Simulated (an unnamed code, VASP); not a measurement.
# How long does r²SCAN take for TiPdSe4?

The system is a crystal of composition TiPdSe4. A run at the r²SCAN level (6 atoms, 12×12×4 k mesh) needed 36 min in VASP, with 1 MPI rank on an Intel Xeon.

Starting cell: 6 atoms, space group P-6m2, edges of 3.652, 3.652 and 11.363 Å, angles of 90°, 90° and 120°, 21.87 Å³ per atom. Relaxation of cell and atoms, run with the unnamed code. Further output: populations. Settings: plane waves to 420 eV with PAW; a 12×12×4 k mesh; spin-polarised; PBE. Result: relaxed volume 21.88 Å³/atom, no gap, net moment 0.48 μB.

Another cell: 6 atoms, space group P-6m2, edges of 3.643, 3.643 and 11.419 Å, angles of 90°, 90° and 120°, 21.88 Å³ per atom. Single point with forces, stress and populations, computed with VASP 6.6.1. Settings: plane waves to 550 eV with PAW (Pd, Se, Ti_sv); a 12×12×4 k mesh; spin-polarised. r²SCAN took 36 min with 1 MPI rank on an Intel Xeon. Result: no gap, pressure −1.1 GPa, largest force 0.280 eV/Å, net moment 0.42 μB.

The time of r²SCAN includes a first step with PBE, which took 12 min.

Each step of the r²SCAN run was launched with `mpirun -np 1 vasp_std > vasp.out`.

Times are wall-clock times, each measured once on a shared host, where other jobs can slow it. Results belong to these settings; their convergence is not shown here.
